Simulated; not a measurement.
# C2H5BS at 11 levels of theory: results, times and hardware

C2H5BS (SMILES BC(=C)S) has 9 atoms, and is taken here as neutral and with spin multiplicity 1. A run at the CCSD(T)/def2-TZVPP level (205 basis functions) took 49 s, on 2 threads of an Arm Neoverse V2. Every run below took under a minute.

Neighbour distances include: C–S 1.76 Å, C–C 1.34 Å, B–C 1.54 Å, S–H 1.34 Å. Single points, run with an electronic-structure code. Hardware for each run: 2 threads of an Arm Neoverse V2.

| Method | Basis | Energy (hartree) | Correlation energy (hartree) | HOMO–LUMO gap (eV) | Dipole (D) | Wall time | Notes |
| --- | --- | --- | --- | --- | --- | --- | --- |
| LDA | def2-TZVPP (205 functions) | −499.85298 | – | 2.34 | – | 1.2 s |  |
| revPBE-D4 | def2-TZVPP (205 functions) | −502.18478 | – | 2.51 | – | 2.0 s |  |
| B97M-V | def2-TZVPP (205 functions) | −502.17838 | – | 2.92 | – | 9.0 s |  |
| r²SCAN-D4 | def2-TZVPP (205 functions) | −502.17060 | – | 2.88 | 0.50 | 4.6 s | also forces |
| BHLYP-D4 | def2-TZVPP (205 functions) | −502.20986 | – | 6.39 | – | 2.6 s |  |
| HSE06-D4 | def2-TZVPP (205 functions) | −501.97986 | – | 3.66 | – | 2.8 s |  |
| PBE0-D4 | def2-TZVPP (205 functions) | −501.99439 | – | 4.44 | – | 2.4 s |  |
| B2PLYP | def2-TZVPP (205 functions) | −502.03793 | – | – | – | 5.0 s | 8 frozen orbitals |
| MP2 | def2-QZVPP (391 functions) | −501.52954 | −0.64202 | – | – | 18 s | 8 frozen orbitals |
| RPA@PBE | def2-TZVPP (205 functions) | −501.86318 | −1.03567 | – | – | 5.5 s | 8 frozen orbitals |
| CCSD(T) | def2-TZVPP (205 functions) | −501.54640 | −0.67496 | – | – | 49 s | 8 frozen orbitals |

With matching settings and hardware, B2PLYP/def2-TZVPP took about 4.0 times as long as LDA/def2-TZVPP, RPA@PBE/def2-TZVPP about 4.4 times and CCSD(T)/def2-TZVPP about 39 times. No ratio to LDA/def2-TZVPP is drawn for r²SCAN-D4/def2-TZVPP or MP2/def2-QZVPP, since the runs differ in settings.

The CCSD(T)/def2-TZVPP run was launched with `dft run in.yaml --threads 2 --pin off --events-out ev --progress --plain --max-ram 4352MiB`.

Each time is the wall time of a single run on a host shared with other jobs, which makes it rough. The program was a development build of December 2026, and later builds may differ in speed. Unless noted, its times include a search for a lower state from other starts. The results hold for the settings shown, and need not be converged.
